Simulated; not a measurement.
# C4H6BClGe at 2 levels of theory: results, times and hardware

C4H6BClGe (SMILES ClC1=CC=C[B]1[GeH3]) has 13 atoms, and is taken here as neutral and with spin multiplicity 1. A run at the r²SCAN-D4/def2-SVP level (150 basis functions) needed 6.0 s, on 2 threads of an Intel Xeon at 2.5 GHz (Skylake/Cascade Lake). Every run below took under ten seconds.

Neighbour distances include: B–Ge 1.99 Å, C–Cl 1.71 Å, C–C 1.34 to 1.48 Å, B–C 1.56 to 1.59 Å. Single points, run with an electronic-structure code. Hardware for each run: 2 threads of an Intel Xeon at 2.5 GHz (Skylake/Cascade Lake).

| Method | Basis | Energy (hartree) | HOMO–LUMO gap (eV) | Wall time | Notes |
| --- | --- | --- | --- | --- | --- |
| r²SCAN-D4 | def2-SVP (150 functions) | −2717.33055 | 1.50 | 6.0 s | no search from other starts |
| HF | STO-3G (58 functions) | −2683.76797 | – | 1.4 s |  |

No ratio is drawn from the two times, since the runs differ in settings.

The r²SCAN-D4/def2-SVP run was launched with `dft run input.yaml --threads 2 --pin off --max-ram 5220MiB --events-out events.jsonl --progress --plain --runs-dir runs`.

Times are wall-clock times, each measured once on a host shared with other jobs, which makes it rough. The times of the program are those of a development build of December 2026. Unless noted, its times include a search for a lower state from other starts. The results hold for the settings shown, and need not be converged.
